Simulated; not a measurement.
The cost of calculations on C2H5FS2

C2H5FS2 (SMILES CC(F)SS) has 10 atoms, and is taken here as neutral and with spin multiplicity 1. A run at the CCSD(T)/def2-TZVPP level (247 basis functions) took 1.7 min, on 4 threads of an AMD EPYC 7B13 (Zen 3). Every run below took under five minutes.

Neighbour distances include: S–S 2.04 Å, C–S 1.81 Å, C–F 1.38 Å, C–C 1.50 Å. Single points, computed with an electronic-structure code. Each run used 4 threads of an AMD EPYC 7B13 (Zen 3).

Method     Basis                       Energy (hartree)  Correlation energy (hartree)  HOMO–LUMO gap (eV)  Dipole (D)  Wall time  Notes
LDA        def2-TZVPP (247 functions)  −971.44161        –                             4.31                –           1.2 s
revPBE-D4  def2-TZVPP (247 functions)  −975.37873        –                             4.45                –           1.6 s
B97M-V     def2-TZVPP (247 functions)  −975.31605        –                             5.08                –           6.5 s
r²SCAN-D4  def2-TZVPP (247 functions)  −975.41273        –                             4.89                1.20        3.5 s      also forces
BHLYP-D4   def2-TZVPP (247 functions)  −975.46849        –                             8.83                –           2.7 s
HSE06-D4   def2-TZVPP (247 functions)  −975.06940        –                             5.86                –           2.8 s
PBE0-D4    def2-TZVPP (247 functions)  −975.09332        –                             6.64                –           2.7 s
B2PLYP     def2-TZVPP (247 functions)  −975.16987        –                             –                   –           4.4 s      13 frozen orbitals
MP2        def2-QZVPP (461 functions)  −974.30070        −1.02604                      –                   –           17 s       13 frozen orbitals
RPA@PBE    def2-TZVPP (247 functions)  −974.72516        −1.54531                      –                   –           4.0 s      13 frozen orbitals
CCSD(T)    def2-TZVPP (247 functions)  −974.28239        −1.03841                      –                   –           1.7 min    13 frozen orbitals

With matching settings and hardware, B2PLYP/def2-TZVPP took about 3.8 times as long as LDA/def2-TZVPP, RPA@PBE/def2-TZVPP about 3.4 times and CCSD(T)/def2-TZVPP about 90 times. No ratio to LDA/def2-TZVPP is drawn for r²SCAN-D4/def2-TZVPP or MP2/def2-QZVPP, since the runs differ in settings.

The CCSD(T)/def2-TZVPP run was launched with:
    dft run in.yaml --threads 4 --pin off --events-out ev --progress --plain --max-ram 10444MiB

Each time is the wall time of a single run on a shared host, where other jobs can slow it. The times of the program are those of a development build of December 2026. Unless noted, its times include a search for a lower state from other starts. The results hold for the settings shown, and need not be converged.
